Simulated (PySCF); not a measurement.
The cost of calculations on C6H11O2P

C6H11O2P (SMILES O=[PH](CO)C1=CCCC1) has 20 atoms, and is taken here as neutral and with spin multiplicity 1. An NMR calculation at the PBE0/pcSseg-1 level (215 basis functions) needed 60 s in PySCF, on 1 thread of an Intel Xeon Platinum 8259CL (Cascade Lake). Every run below took under five minutes.

Neighbour distances include: P–O 1.51 Å, C–P 1.79 to 1.84 Å, C–O 1.39 Å, C–C 1.34 to 1.54 Å. NMR calculations, computed with PySCF 2.14.0 (with in-house routines). Settings: pcSseg-1 (215 functions); density fitting. Hardware for each run: 1 thread of an Intel Xeon Platinum 8259CL (Cascade Lake).

Method  Mean C shielding (ppm)  Mean H shielding (ppm)  HOMO–LUMO gap (eV)  Wall time  Notes
KT2     110.3                   27.77                   4.25                87 s
PBE0    108.4                   27.77                   6.64                60 s       continuum solvent, chloroform; also field gradients

No ratio is drawn from the two times, since the runs differ in settings.

Times are wall-clock times, each measured once on a host shared with other jobs, which makes it rough. The results hold for the settings shown, and need not be converged.
